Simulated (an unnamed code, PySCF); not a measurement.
# The cost of calculations on C5H9ClO

C5H9ClO (SMILES COC=CC(C)Cl) has 16 atoms, and is taken here as neutral and with spin multiplicity 1. An NMR calculation at the PBE0/pcSseg-1 level (171 basis functions) finished in 20 s in PySCF, on 1 thread of an Intel Xeon Platinum 8488C (Sapphire Rapids).

Neighbour distances: C–Cl 1.81 Å, C–O 1.36 to 1.41 Å, C–C 1.33 to 1.52 Å, C–H 1.08 to 1.10 Å. NMR calculations with field gradients, computed with PySCF 2.14.0 (with in-house routines). Settings: density fitting. Each run used 1 thread of an Intel Xeon Platinum 8488C (Sapphire Rapids).
- revPBE (def2-SVP, 147 functions; also a triplet excitation): 16 s; mean C shielding 114.9 ppm, mean H shielding 28.43 ppm, HOMO–LUMO gap 4.60 eV
- PBE0 (pcSseg-1, 171 functions): 20 s; mean C shielding 103.7 ppm, mean H shielding 28.19 ppm, HOMO–LUMO gap 6.70 eV

No ratio is drawn from the two times, since the runs differ in settings.

Neighbour distances: C–Cl 1.81 Å, C–O 1.36 to 1.41 Å, C–C 1.33 to 1.52 Å, C–H 1.08 to 1.10 Å. Single point, run with the unnamed code. Settings: def2-SVP (147 functions); no search from other starts. r²SCAN-D4 result: energy −730.80766 hartree.

The r²SCAN-D4/def2-SVP run was launched with `dft run input.yaml --threads 4 --pin off --max-ram 7830MiB --events-out events.jsonl --progress --plain --runs-dir runs`.

Each time is the wall time of a single run on a shared host, where other jobs can slow it. The unnamed code was a development build of December 2026. Results belong to these settings; their convergence is not shown here.
